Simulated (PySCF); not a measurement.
C3H5BOS2 at 2 levels of theory: results, times and hardware

C3H5BOS2 (SMILES [O+]#C[BH-]1SCCS1) has 12 atoms, and is taken here as neutral and with spin multiplicity 1. A run at the ωB97X-D3(BJ)/ma-def2-SVP level (159 basis functions) finished in 7.6 s in PySCF, on 1 thread of an Arm Neoverse V2. Every run below took under a minute.

Neighbour distances include: C–S 1.82 to 1.83 Å, B–S 1.89 to 1.91 Å, C–O 1.13 Å, C–C 1.52 Å. Single points, run with PySCF 2.14.0 (with in-house routines). Settings: density fitting. Each run used 1 thread of an Arm Neoverse V2.

Method        Basis                        Energy (hartree)  HOMO–LUMO gap (eV)  Dipole (D)  Wall time  Notes
TPSSh-D3(BJ)  pcseg-1 (131 functions)      −1013.81076       3.79                1.80        10 s
ωB97X-D3(BJ)  ma-def2-SVP (159 functions)  −1013.54946       9.41                2.77        7.6 s      continuum solvent, dichloromethane

No cost ratio is given, since the runs differ in settings.

Times are wall-clock times, each measured once on a host shared with other jobs, which makes it rough. The results hold for the settings shown, and need not be converged.
